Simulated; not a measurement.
# GaBSiH3Cl: results and run times by method

GaBSiH3Cl has 7 atoms, and is taken here as neutral and with spin multiplicity 1. A run at the r²SCAN-D4/def2-SVP level (97 basis functions) needed 3.6 s, on 1 thread of an Intel Xeon Platinum 8259CL (Cascade Lake). Every run below took under ten seconds.

Neighbour distances include: Ga–Cl 2.42 Å, Ga–Si 2.55 Å, B–Cl 1.93 Å, B–Si 2.03 Å. Single points, run with an electronic-structure code. Hardware for each run: 1 thread of an Intel Xeon Platinum 8259CL (Cascade Lake).
- r²SCAN-D4 (def2-SVP, 97 functions; no search from other starts): 3.6 s; energy −2700.55813 hartree, HOMO–LUMO gap 0.90 eV
- HF (STO-3G, 44 functions): 1.7 s; energy −2667.11418 hartree

No ratio is drawn from the two times, since the runs differ in settings.

The r²SCAN-D4/def2-SVP run was launched with `dft run input.yaml --threads 1 --pin off --max-ram 2610MiB --events-out events.jsonl --progress --plain --runs-dir runs`.

Each time is the wall time of a single run on a shared host, where other jobs can slow it. The times of the program are those of a development build of December 2026. Unless noted, its times include a search for a lower state from other starts. Results belong to these settings; their convergence is not shown here.
